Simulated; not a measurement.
# How long does CCSD(T) take for Si2NH4F?

Si2NH4F has 8 atoms, and is taken here as neutral and with spin multiplicity 1. A run at the CCSD(T)/def2-SVP level (84 basis functions) took 5.1 s, on 1 thread of an Arm Neoverse V1. Every run below took under a minute.

Neighbour distances include: Si–Si 2.32 Å, Si–F 1.63 Å, Si–N 1.59 Å, Si–H 1.49 Å. Single points, computed with an electronic-structure code. Settings: def2-SVP (84 functions). Each run used 1 thread of an Arm Neoverse V1.

| Method | Energy (hartree) | Correlation energy (hartree) | Wall time | Notes |
| --- | --- | --- | --- | --- |
| PBE | −735.23904 | – | 1.6 s |  |
| SVWN5 | −732.28875 | – | 1.0 s |  |
| r²SCAN | −735.57498 | – | 4.2 s |  |
| HF | −733.78504 | – | 0.79 s |  |
| B3LYP | −735.73996 | – | 2.4 s |  |
| PBE0-D4 | −735.29859 | – | 2.2 s |  |
| ωB97M-V | −735.60382 | – | 12 s |  |
| B2PLYP | −735.31522 | – | 3.6 s | 12 frozen orbitals |
| MP2 | −734.33384 | −0.54880 | 1.0 s | 12 frozen orbitals |
| RPA@PBE | −734.63476 | −0.89753 | 3.3 s | 12 frozen orbitals |
| CCSD(T) | −734.38672 | −0.60167 | 5.1 s | 12 frozen orbitals |

With matching settings and hardware, B2PLYP took about 2.2 times as long as PBE, MP2 about 0.63 times and RPA@PBE about 2.0 times. A ratio under one can come from fewer iterations or a quieter host. No ratio to PBE is drawn for r²SCAN, ωB97M-V or CCSD(T), because of different settings or possibly different loads on the hosts. MP2 gives 91 % of the correlation energy of CCSD(T).

The CCSD(T) run was launched with `dft run run.yaml --threads 1 --pin off --max-ram 3480MiB --events-out events.jsonl --progress --plain --runs-dir runs`.

Times are wall-clock times, each measured once on a shared host, where other jobs can slow it. The program was a development build of December 2026, and later builds may differ in speed. Unless noted, its times include a search for a lower state from other starts. The results hold for the settings shown, and need not be converged.
